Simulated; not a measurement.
# The cost of calculations on CH3BOS

CH3BOS has 7 atoms, and is taken here with a charge of −1 and with spin multiplicity 2. A run at the HSE06-D3(BJ)/def2-TZVP level (148 basis functions) needed 7.5 s, on 2 threads of an Arm Neoverse V1.

Neighbour distances include: C–S 1.81 Å, B–S 1.73 Å, B–O 1.31 Å, B–C 1.55 Å. The geometry need not be a minimum. Single point with forces, run with an electronic-structure code. Settings: cc-pVDZ (75 functions); unrestricted; density fitting. BHLYP-D4 took 2.4 s on 2 threads of an Arm Neoverse V1. Result: energy −538.05290 hartree.

Another geometry was used too. Neighbour distances include: C–S 1.81 Å, B–S 1.59 Å, B–O 1.50 Å, B–C 1.54 Å. The geometry need not be a minimum. Single point, run with an electronic-structure code. Settings: def2-TZVP (148 functions); unrestricted. HSE06-D3(BJ) took 7.5 s on 2 threads of an Arm Neoverse V1. Result: energy −537.88001 hartree.

The HSE06-D3(BJ)/def2-TZVP run was launched with `dft run in.yaml --threads 2 --pin off --events-out ev --progress --plain --max-ram 4352MiB`.

Times are wall-clock times, each measured once on a shared host, where other jobs can slow it. The program was a development build of December 2026, and later builds may differ in speed. Unless noted, its times include a search for a lower state from other starts. The results hold for the settings shown, and need not be converged.
